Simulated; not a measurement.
# C3H11AlN2 at 11 levels of theory: results, times and hardware

C3H11AlN2 (SMILES C[CH](C)[Al]([NH2])[NH2]) has 17 atoms, and is taken here as neutral and with spin multiplicity 1. A run at the CCSD(T)/def2-SVP level (143 basis functions) needed 25 s, on 4 threads of an Arm Neoverse V1.

Neighbour distances include: Al–N 1.77 Å, Al–C 1.97 Å, C–C 1.53 Å, N–H 1.01 Å. Single points, run with an electronic-structure code. Hardware for each run: 4 threads of an Arm Neoverse V1.

| Method | Basis | Energy (hartree) | Correlation energy (hartree) | HOMO–LUMO gap (eV) | Dipole (D) | Wall time | Notes |
| --- | --- | --- | --- | --- | --- | --- | --- |
| LDA | def2-TZVPP (351 functions) | −469.95554 | – | 4.86 | – | 2.6 s |  |
| revPBE-D4 | def2-TZVPP (351 functions) | −472.96631 | – | 4.91 | – | 4.0 s |  |
| B97M-V | def2-TZVPP (351 functions) | −472.98791 | – | 5.32 | – | 17 s |  |
| r²SCAN-D4 | def2-TZVPP (351 functions) | −472.90011 | – | 5.71 | 0.75 | 9.5 s | also forces |
| HSE06-D4 | def2-TZVPP (351 functions) | −472.65766 | – | 6.28 | – | 8.0 s |  |
| PBE0-D4 | def2-TZVPP (351 functions) | −472.67807 | – | 7.06 | – | 7.5 s |  |
| r²SCANh-D4 | def2-TZVPP (351 functions) | −472.88891 | – | 6.47 | – | 12 s |  |
| B2PLYP | def2-TZVPP (351 functions) | −472.74211 | – | – | – | 15 s | 10 frozen orbitals |
| MP2 | def2-TZVPP (351 functions) | −472.05296 | −1.04332 | – | – | 11 s | 10 frozen orbitals |
| RPA@PBE | def2-TZVPP (351 functions) | −472.67865 | −1.72776 | – | – | 23 s | 10 frozen orbitals |
| CCSD(T) | def2-SVP (143 functions) | −471.59382 | −0.93615 | – | – | 25 s | 10 frozen orbitals |

With matching settings and hardware, B2PLYP/def2-TZVPP took about 5.7 times as long as LDA/def2-TZVPP, MP2/def2-TZVPP about 4.1 times and RPA@PBE/def2-TZVPP about 8.8 times. No ratio to LDA/def2-TZVPP is drawn for r²SCAN-D4/def2-TZVPP or CCSD(T)/def2-SVP, since the runs differ in settings.

The CCSD(T)/def2-SVP run was launched with `dft run in.yaml --threads 4 --pin off --events-out ev --progress --plain --max-ram 11315MiB`.

Times are wall-clock times, each measured once on a shared host, where other jobs can slow it. The program was a development build of December 2026, and later builds may differ in speed. Unless noted, its times include a search for a lower state from other starts. Results belong to these settings; their convergence is not shown here.
